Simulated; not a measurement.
How long does MP2 take for CH4BFO?

CH4BFO has 8 atoms, and is taken here with a charge of +1 and with spin multiplicity 2. A run at the MP2/def2-QZVPP level (348 basis functions) needed 2.2 min, on 2 threads of an Arm Neoverse V1. Every run below took under five minutes.

Neighbour distances include: C–F 1.36 Å, C–O 1.39 Å, B–O 1.35 Å, C–H 1.09 to 1.10 Å. Single points, run with an electronic-structure code. Settings: unrestricted. Hardware for each run: 2 threads of an Arm Neoverse V1.

Method     Basis                       Energy (hartree)  Correlation energy (hartree)  Wall time  Notes
PBE-D4     def2-TZVPP (180 functions)  −239.87117        –                             4.7 s
r²SCAN-D4  def2-TZVPP (180 functions)  −240.01361        –                             8.5 s
B3LYP-D4   def2-TZVPP (180 functions)  −240.14031        –                             6.5 s
PBE0-D4    def2-TZVPP (180 functions)  −239.86432        –                             6.0 s
ωB97M-V    def2-TZVPP (180 functions)  −240.03287        –                             23 s
B2PLYP     def2-TZVPP (180 functions)  −239.95338        –                             15 s       4 frozen orbitals
MP2        def2-TZVPP (180 functions)  −239.60053        −0.70661                      22 s       4 frozen orbitals
MP2        def2-QZVPP (348 functions)  −239.66935        −0.76415                      2.2 min    4 frozen orbitals

No ratio to PBE-D4/def2-TZVPP is drawn for the higher levels, because of different settings or searches for a lower state.

The MP2/def2-QZVPP run was launched with:
    dft run in.yaml --threads 2 --pin off --events-out ev --progress --plain --max-ram 4352MiB

Each time is the wall time of a single run on a shared host, where other jobs can slow it. The times of the program are those of a development build of December 2026. Unless noted, its times include a search for a lower state from other starts. Results belong to these settings; their convergence is not shown here.
